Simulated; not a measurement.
# Timings for C3H12B2Si: HF and r²SCAN

C3H12B2Si (SMILES B[SiH2]CC(B)C) has 18 atoms, and is taken here as neutral and with spin multiplicity 1. A run at the r²SCAN-D4/def2-SVP level (148 basis functions) took 2.3 s, on 4 threads of an Arm Neoverse V1. Every run below took under ten seconds.

Neighbour distances include: Si–C 1.92 Å, B–Si 1.96 Å, C–C 1.53 to 1.54 Å, B–C 1.57 Å. Single points, run with an electronic-structure code. Each run used 4 threads of an Arm Neoverse V1.

| Method | Basis | Energy (hartree) | Wall time | Notes |
| --- | --- | --- | --- | --- |
| r²SCAN-D4 | def2-SVP (148 functions) | −460.29344 | 2.3 s | no search from other starts |
| HF | STO-3G (46 functions) | −453.51971 | 0.18 s |  |

No ratio is drawn from the two times, since the runs differ in settings.

The r²SCAN-D4/def2-SVP run was launched with `dft run input.yaml --threads 4 --pin off --max-ram 7830MiB --events-out events.jsonl --progress --plain --runs-dir runs`.

Times are wall-clock times, each measured once on a host shared with other jobs, which makes it rough. The times of the program are those of a development build of December 2026. Unless noted, its times include a search for a lower state from other starts. The results hold for the settings shown, and need not be converged.
